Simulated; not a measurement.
# What r²SCAN and CCSD(T) cost for C5H5FS

C5H5FS (SMILES Cc1cscc1F) has 12 atoms, and is taken here as neutral and with spin multiplicity 1. A run at the CCSD(T)/def2-SVP level (127 basis functions) needed 19 s, on 2 threads of an Intel Xeon Platinum 8488C (Sapphire Rapids). Every run below took under a minute.

Neighbour distances: C–S 1.72 to 1.73 Å, C–F 1.34 Å, C–C 1.37 to 1.50 Å, C–H 1.09 to 1.10 Å. Single points, computed with an electronic-structure code. Hardware for each run: 2 threads of an Intel Xeon Platinum 8488C (Sapphire Rapids).

| Method | Basis | Energy (hartree) | Correlation energy (hartree) | Wall time | Notes |
| --- | --- | --- | --- | --- | --- |
| MP2 | def2-TZVPP (298 functions) | −690.54708 | −1.22582 | 11 s | 11 frozen orbitals |
| CCSD(T) | def2-SVP (127 functions) | −689.90341 | −1.06058 | 19 s | 11 frozen orbitals |

No ratio is drawn from the two times, since the runs differ in settings.

Another geometry was used too. Neighbour distances: C–S 1.72 Å, C–F 1.34 Å, C–C 1.36 to 1.49 Å, C–H 1.07 to 1.09 Å. Single point, run with an electronic-structure code. Settings: def2-SVP (127 functions); no search from other starts. r²SCAN-D4 took 1.8 s on 2 threads of an Intel Xeon Platinum 8488C (Sapphire Rapids). Result: energy −691.03530 hartree, HOMO–LUMO gap 4.91 eV.

The CCSD(T)/def2-SVP run was launched with `dft run input.yaml --threads 2 --pin off --max-ram 5220MiB --events-out events.jsonl --progress --plain --runs-dir runs`.

Times are wall-clock times, each measured once on a host shared with other jobs, which makes it rough. The times of the program are those of a development build of December 2026. Unless noted, its times include a search for a lower state from other starts. Results belong to these settings; their convergence is not shown here.
